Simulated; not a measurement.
# Timings for CH2AlCuGe: HF and r²SCAN

CH2AlCuGe has 6 atoms, and is taken here as neutral and with spin multiplicity 1. A run at the r²SCAN-D4/def2-SVP level (105 basis functions) needed 3.3 s, on 2 threads of an Arm Neoverse V2.

Neighbour distances include: Cu–Ge 2.33 Å, Al–Ge 2.56 Å, Cu–Al 2.77 Å, Ge–C 1.85 Å. Single points, run with an electronic-structure code. Hardware for each run: 2 threads of an Arm Neoverse V2.
- r²SCAN-D4 (def2-SVP, 105 functions; no search from other starts): 3.3 s; energy −3998.47690 hartree
- HF (STO-3G, 52 functions): 4.2 s; energy −3949.46395 hartree

No ratio is drawn from the two times, since the runs differ in settings.

The r²SCAN-D4/def2-SVP run was launched with `dft run input.yaml --threads 2 --pin off --max-ram 4350MiB --events-out events.jsonl --progress --plain --runs-dir runs`.

Times are wall-clock times, each measured once on a shared host, where other jobs can slow it. The program was a development build of December 2026, and later builds may differ in speed. Unless noted, its times include a search for a lower state from other starts. Results belong to these settings; their convergence is not shown here.
